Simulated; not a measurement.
# What r²SCAN and CCSD(T) cost for CH7BO4

CH7BO4 (SMILES O[BH-]([OH2+])C(O)O) has 13 atoms, and is taken here as neutral and with spin multiplicity 1. A run at the CCSD(T)/def2-SVP level (119 basis functions) took 25 s, on 2 threads of an Arm Neoverse V1. Every run below took under a minute.

Neighbour distances include: C–O 1.38 to 1.46 Å, B–O 1.44 to 1.63 Å, B–C 1.65 Å, O–H 0.96 to 1.02 Å. Single points, run with an electronic-structure code. Each run used 2 threads of an Arm Neoverse V1.
- PBE0 (def2-SVPD, 188 functions; also forces): 6.9 s; energy −367.47535 hartree, HOMO–LUMO gap 7.67 eV, dipole 2.58 D
- MP2 (def2-TZVPP, 284 functions; 6 frozen orbitals): 8.7 s; energy −367.54758 hartree, correlation energy −1.27397 hartree
- CCSD(T) (def2-SVP, 119 functions; 6 frozen orbitals): 25 s; energy −366.89930 hartree, correlation energy −1.06734 hartree

No ratio to PBE0/def2-SVPD is drawn for MP2/def2-TZVPP or CCSD(T)/def2-SVP, since the runs differ in settings.

Another geometry was used too. Neighbour distances include: C–O 1.40 to 1.44 Å, B–O 1.41 to 1.75 Å, B–C 1.65 Å, O–H 0.95 to 0.98 Å. Single point, computed with an electronic-structure code. Settings: def2-SVP (119 functions); no search from other starts. r²SCAN-D4 took 2.2 s on 2 threads of an Arm Neoverse V1. Result: energy −367.64219 hartree, HOMO–LUMO gap 7.13 eV.

The CCSD(T)/def2-SVP run was launched with `dft run input.yaml --threads 2 --pin off --max-ram 5220MiB --events-out events.jsonl --progress --plain --runs-dir runs`.

Times are wall-clock times, each measured once on a shared host, where other jobs can slow it. The times of the program are those of a development build of December 2026. Unless noted, its times include a search for a lower state from other starts. The results hold for the settings shown, and need not be converged.
